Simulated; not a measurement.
# Ga2H6: results and run times by method

Ga2H6 has 8 atoms, and is taken here with a charge of +1 and with spin multiplicity 2. A run at the PBE0-D4/def2-TZVP level (132 basis functions) took 2.0 s, on 4 threads of an Arm Neoverse V2, building on an earlier run. Every run below took under ten seconds.

Neighbour distances: Ga–Ga 2.59 Å, Ga–H 1.55 to 1.75 Å. Single points, run with an electronic-structure code. Settings: def2-TZVP (132 functions); unrestricted; no search from other starts; started from an earlier run. Hardware for each run: 4 threads of an Arm Neoverse V2.
- PBE-D4: 1.4 s; energy −3852.30650 hartree
- r²SCAN-D4: 3.4 s; energy −3852.87597 hartree
- PBE0-D4: 2.0 s; energy −3852.37802 hartree

No ratio to PBE-D4 is drawn for r²SCAN-D4 or PBE0-D4, because of a start from an earlier run.

The PBE0-D4 run was launched with `dft run in.yaml --threads 4 --pin off --events-out ev --progress --plain --max-ram 3916MiB`.

Times are wall-clock times, each measured once on a host shared with other jobs, which makes it rough. The program was a development build of December 2026, and later builds may differ in speed. Results belong to these settings; their convergence is not shown here.
